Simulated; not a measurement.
The cost of calculations on AlSiNH5Br

AlSiNH5Br (SMILES [AlH2][NH][SiH2]Br) has 9 atoms, and is taken here as neutral and with spin multiplicity 3, which need not be its ground state. A run at the CCSD(T)/cc-pVDZ level (102 basis functions) needed 4.9 min, on 1 thread of an Arm Neoverse V1. Every run below took under ten minutes.

Neighbour distances include: Si–Br 2.24 Å, Si–N 1.71 Å, Al–N 1.79 Å, Si–H 1.48 Å. Single points, computed with an electronic-structure code. Settings: cc-pVDZ (102 functions); unrestricted. Hardware for each run: 1 thread of an Arm Neoverse V1.

Method   Energy (hartree)  Correlation energy (hartree)  Wall time  Notes
PBE      −3162.95419       –                             56 s
revPBE   −3163.35034       –                             55 s
r²SCAN   −3163.60455       –                             3.0 min
HF       −3160.51348       –                             49 s
B3LYP    −3163.76526       –                             77 s
BHLYP    −3163.64918       –                             39 s
PBE0     −3163.09303       –                             89 s
MP2      −3160.93684       −0.42337                      58 s       20 frozen orbitals
CCSD(T)  −3161.00845       −0.49497                      4.9 min    20 frozen orbitals

No ratio to PBE is drawn for the higher levels, because of different settings or searches for a lower state. MP2 gives 86 % of the correlation energy of CCSD(T).

The CCSD(T) run was launched with:
    dft run run.yaml --threads 1 --pin off --max-ram 2610MiB --events-out events.jsonl --progress --plain --runs-dir runs

Times are wall-clock times, each measured once on a host shared with other jobs, which makes it rough. The program was a development build of December 2026, and later builds may differ in speed. Unless noted, its times include a search for a lower state from other starts. Results belong to these settings; their convergence is not shown here.
